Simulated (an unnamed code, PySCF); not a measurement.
# C5H3NSe2 at 3 levels of theory: results, times and hardware

C5H3NSe2 (SMILES N#CC1=C[Se]C=C[Se]1) has 11 atoms, and is taken here as neutral and with spin multiplicity 1.

Neighbour distances: C–Se 1.89 to 1.93 Å, C–N 1.15 Å, C–C 1.32 to 1.41 Å, C–H 1.08 Å. Single points, computed with the unnamed code. Each run used 4 threads of an Arm Neoverse V1.

| Method | Basis | Energy (hartree) | Wall time | Notes |
| --- | --- | --- | --- | --- |
| r²SCAN-D4 | def2-SVP (163 functions) | −5049.20537 | 2.8 s | no search from other starts |
| HF | STO-3G (69 functions) | −4989.54986 | 0.44 s |  |

No ratio is drawn from the two times, since the runs differ in settings.

Neighbour distances: C–Se 1.89 to 1.93 Å, C–N 1.15 Å, C–C 1.32 to 1.41 Å, C–H 1.08 Å. TDDFT calculation with polarisability, computed with PySCF 2.14.0 (with in-house routines). Settings: def2-SVPD (226 functions); density fitting; PBE0 (6 singlets and 2 triplets). Result: lowest singlet excitation 3.24 eV, HOMO–LUMO gap 4.43 eV.

The r²SCAN-D4/def2-SVP run was launched with `dft run input.yaml --threads 4 --pin off --max-ram 7830MiB --events-out events.jsonl --progress --plain --runs-dir runs`.

Times are wall-clock times, each measured once on a shared host, where other jobs can slow it. The unnamed code was a development build of December 2026, and later builds may differ in speed. Unless noted, its times include a search for a lower state from other starts. The results hold for the settings shown, and need not be converged.
